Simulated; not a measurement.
# The cost of calculations on SnH2SCl2

SnH2SCl2 has 6 atoms, and is taken here with a charge of +1 and with spin multiplicity 2. A run at the CCSD(T)/def2-TZVPP level (204 basis functions) needed 14 s, on one NVIDIA H100 GPU and 2 threads of an AMD EPYC 7R13 (Zen 3). Every run below took under five minutes.

Neighbour distances: Sn–Cl 2.31 to 2.32 Å, Sn–S 2.38 Å, Sn–H 1.70 Å, S–H 1.35 Å. Single points, run with an electronic-structure code. Settings: unrestricted; core potential.

| Method | Basis | Energy (hartree) | Correlation energy (hartree) | Wall time | Hardware | Notes |
| --- | --- | --- | --- | --- | --- | --- |
| PBE-D4 | def2-TZVPP (204 functions) | −1533.34199 | – | 74 s | 2 threads, AMD EPYC 7R13 (Zen 3) |  |
| r²SCAN-D4 | def2-TZVPP (204 functions) | −1533.87761 | – | 1.7 min | 2 threads, AMD EPYC 7R13 (Zen 3) |  |
| B3LYP-D4 | def2-TZVPP (204 functions) | −1534.00748 | – | 88 s | 2 threads, AMD EPYC 7R13 (Zen 3) |  |
| PBE0-D4 | def2-TZVPP (204 functions) | −1533.44838 | – | 54 s | 2 threads, AMD EPYC 7R13 (Zen 3) |  |
| ωB97M-V | def2-TZVPP (204 functions) | −1533.75665 | – | 55 s | 2 threads, AMD EPYC 7R13 (Zen 3) |  |
| B2PLYP | def2-TZVPP (204 functions) | −1533.27936 | – | 42 s | 2 threads, AMD EPYC 7R13 (Zen 3) | 19 frozen orbitals |
| MP2 | def2-QZVPP (352 functions) | −1532.00391 | −1.09616 | 18 s | 1 × NVIDIA H100 + 2 threads, AMD EPYC 7R13 (Zen 3) | 19 frozen orbitals |
| CCSD(T) | def2-TZVPP (204 functions) | −1531.78338 | −0.91585 | 14 s | 1 × NVIDIA H100 + 2 threads, AMD EPYC 7R13 (Zen 3) | 19 frozen orbitals |

No ratio to PBE-D4/def2-TZVPP is drawn for the higher levels, because of different hardware or settings or searches for a lower state. A busy host probably lengthened the runs of PBE-D4/def2-TZVPP, MP2/def2-QZVPP and CCSD(T)/def2-TZVPP.

The CCSD(T)/def2-TZVPP run was launched with `dft run in.yaml --threads 2 --pin off --events-out ev --progress --plain --max-ram 32768MiB --backend cuda --devices 0, --max-vram 18GiB`.

Times are wall-clock times, each measured once on a shared host, where other jobs can slow it. Other jobs may have used the GPU too. The program was a development build of December 2026, and later builds may differ in speed. Unless noted, its times include a search for a lower state from other starts. The results hold for the settings shown, and need not be converged.
